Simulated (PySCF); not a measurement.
# Timings for CH10B3N3Si: revPBE and PBE0

CH10B3N3Si (SMILES [SiH3]CB1NBNBN1) has 18 atoms, and is taken here as neutral and with spin multiplicity 1. An NMR calculation at the PBE0/pcSseg-1 level (193 basis functions) needed 44 s in PySCF, on 1 thread of an Intel Xeon Platinum 8488C (Sapphire Rapids).

Neighbour distances include: Si–C 1.90 Å, B–N 1.42 Å, B–C 1.58 Å, Si–H 1.47 Å. NMR calculations, computed with PySCF 2.14.0 (with in-house routines). Settings: density fitting. Each run used 1 thread of an Intel Xeon Platinum 8488C (Sapphire Rapids).

| Method | Basis | Mean C shielding (ppm) | Mean H shielding (ppm) | HOMO–LUMO gap (eV) | Wall time | Notes |
| --- | --- | --- | --- | --- | --- | --- |
| revPBE | IGLO-II (249 functions) | 184.3 | 27.97 | 6.07 | 41 s | continuum solvent, acetonitrile |
| PBE0 | pcSseg-1 (193 functions) | 186.6 | 27.85 | 8.40 | 44 s | also field gradients |

No ratio is drawn from the two times, since the runs differ in settings.

Times are wall-clock times, each measured once on a shared host, where other jobs can slow it. Results belong to these settings; their convergence is not shown here.
